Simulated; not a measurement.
# What r²SCAN0 and PBE0-DH cost for CH4F2GaN

CH4F2GaN has 9 atoms, and is taken here with a charge of +1 and with spin multiplicity 2. A run at the PBE0-DH/cc-pVTZ level (219 basis functions) finished in 23 s, on 4 threads of an Arm Neoverse V1. Every run below took under a minute.

Neighbour distances include: Ga–F 1.74 Å, Ga–N 1.79 Å, C–N 1.45 Å, N–H 1.01 Å. Single points, computed with an electronic-structure code. Settings: unrestricted. Each one ran with 4 threads of an Arm Neoverse V1.

| Method | Basis | Energy (hartree) | Wall time | Notes |
| --- | --- | --- | --- | --- |
| r²SCAN0-D4 | def2-TZVP (196 functions) | −2219.46971 | 15 s | density fitting |
| PBE0-DH | cc-pVTZ (219 functions) | −2219.02382 | 23 s | 13 frozen orbitals; also forces |

No ratio is drawn from the two times, since the runs differ in settings.

The PBE0-DH/cc-pVTZ run was launched with `dft run in.yaml --threads 4 --pin off --events-out ev --progress --plain --max-ram 10444MiB`.

Times are wall-clock times, each measured once on a shared host, where other jobs can slow it. The program was a development build of December 2026, and later builds may differ in speed. Unless noted, its times include a search for a lower state from other starts. The results hold for the settings shown, and need not be converged.
